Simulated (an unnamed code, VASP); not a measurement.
# PBEsol and r²SCAN for Ta4N3

The system is a slab of composition Ta4N3. A run at the r²SCAN+rVV10 level (7 atoms, 15×15×1 k mesh) needed 19 s in the unnamed code, on 4 threads of an Intel Xeon 6975P-C (Granite Rapids).

Cell: 7 atoms, edges of 2.926, 2.926 and 30.154 Å, angles of 90°, 90° and 120°. Single point with forces, stress and fields on a grid, computed with VASP 6.6.1. Settings: plane waves to 520 eV with PAW (N, Ta_pv); a 15×15×1 k mesh; no spin polarisation; PBEsol. Result: no gap, largest force 0.042 eV/Å.

Another structure of this composition: 7 atoms, edges of 2.933, 2.933 and 30.127 Å, angles of 90°, 90° and 120°. Single point with forces and fields on a grid, run with the unnamed code. Settings: plane waves to 500 eV with PAW (an earlier set); a 15×15×1 k mesh; no spin polarisation. r²SCAN+rVV10 took 19 s on 4 threads of an Intel Xeon 6975P-C (Granite Rapids). Result: no gap, largest force 0.050 eV/Å.

The r²SCAN+rVV10 run was launched with `dft run input.yaml --threads 4 --pin off --max-ram 10240MiB --backend cpu --events-out ev --progress --plain --runs-dir out`.

Each time is the wall time of a single run on a host shared with other jobs, which makes it rough. The unnamed code was a development build of December 2026, and later builds may differ in speed. The results hold for the settings shown, and need not be converged.
